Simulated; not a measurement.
# The cost of calculations on ZrO2

The system is a crystal of composition ZrO2. A run at the HSE06 level (12 atoms, 4×4×4 k mesh) took 2.2 min, on one NVIDIA H100 GPU and 2 threads of an AMD EPYC 7R13 (Zen 3). Every run below took under five minutes.

Cell: 12 atoms, space group Pca2_1, edges of 5.287, 5.073 and 5.098 Å, angles of 90°, 11.39 Å³ per atom. Single points with forces, stress and bands on a path, run with an electronic-structure code. Settings: no spin polarisation. Each run used one NVIDIA H100 GPU and 2 threads of an AMD EPYC 7R13 (Zen 3).

| Method | Basis | k mesh | Gap (eV) | Pressure (GPa) | Largest force (eV/Å) | Wall time | Notes |
| --- | --- | --- | --- | --- | --- | --- | --- |
| PBE | PAW, 420 eV | 6×6×6 | 3.89 | 3.7 | 0.040 | 8.8 s | also fields on a grid |
| r²SCAN | PAW, 500 eV | 6×6×6 | 4.40 | 0.0 | 0.001 | 8.7 s | also fields on a grid |
| HSE06 | PAW, 420 eV | 4×4×4 | 5.51 | −2.6 | 0.090 | 2.2 min |  |
| PBE0 | PAW, 420 eV | 4×4×4 | 6.28 | −2.5 | 0.088 | 2.0 min | also fields on a grid |

No ratio to PBE is drawn for r²SCAN, HSE06 or PBE0, since the runs differ in settings.

Starting cell: 12 atoms, space group Pca2_1, edges of 5.260, 5.068 and 5.077 Å, angles of 90°, 11.28 Å³ per atom. Relaxations of cell and atoms, computed with an electronic-structure code. Settings: a 5×5×5 k mesh; no spin polarisation.

| Method | Basis | Relaxed volume (Å³/atom) | Gap (eV) | Wall time | Hardware | Notes |
| --- | --- | --- | --- | --- | --- | --- |
| PBE | PAW, 420 eV | 11.60 | 3.86 | 54 s | 4 threads, Arm Neoverse V2 |  |
| r²SCAN | PAW, 500 eV | 11.39 | 4.41 | 1.8 min | 4 threads, Intel Xeon at 2.7 GHz | also fields on a grid |

No cost ratio is given, since the runs differ in hardware and settings.

The r²SCAN (relaxation) run was launched with `dft run input.yaml --threads 4 --pin off --max-ram 11264MiB --backend cpu --events-out ev --progress --plain --runs-dir out`.

Times are wall-clock times, each measured once on a host shared with other jobs, which makes it rough. Other jobs may have used the GPU too. The times of the program are those of a development build of December 2026. Gaps are read on the k mesh, which can miss the band edges. Results belong to these settings; their convergence is not shown here.
